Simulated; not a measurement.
CuF2: results and run times by method

The system is a crystal of composition CuF2. A run at the r²SCAN+U level (3 atoms, 7×7×5 k mesh) finished in 10 s, on 4 threads of an Intel Xeon Platinum 8259CL (Cascade Lake).

Cell: 3 atoms, space group C2/m, edges of 3.043, 3.043 and 3.658 Å, angles of 90°, 90° and 63°, 10.06 Å³ per atom. Single points with forces and stress, computed with an electronic-structure code. Settings: a 7×7×5 k mesh; spin-polarised.

Method    Basis        Gap (eV)  Pressure (GPa)  Largest force (eV/Å)  Net moment (μB)  Wall time  Hardware                                              Notes
LDA+U     PAW, 420 eV  0.39      −4.6            1.851                 1.00             5.1 s      2 threads, AMD EPYC 7R43 (Zen 3)                      U = 3 eV on Cu; also fields on a grid
PBEsol+U  PAW, 420 eV  none      19.3            0.365                 2.00             17 s       2 threads, AMD EPYC 7R43 (Zen 3)                      U = 8 eV on Cu; total moment held
r²SCAN+U  PAW, 500 eV  0.98      2.4             1.954                 1.00             10 s       4 threads, Intel Xeon Platinum 8259CL (Cascade Lake)  U = 1 eV on Cu; also populations

No ratio to LDA+U is drawn for r²SCAN+U, since the runs differ in hardware and settings.

The r²SCAN+U run was launched with:
    dft run input.yaml --threads 4 --pin off --max-ram 6144MiB --backend cpu --events-out ev --progress --plain --runs-dir out

Times are wall-clock times, each measured once on a shared host, where other jobs can slow it. The program was a development build of December 2026, and later builds may differ in speed. With spin, its times can include a search for a lower state. Gaps are read on the k mesh, which can miss the band edges. Some runs may not have reached the lowest state. The results hold for the settings shown, and need not be converged.
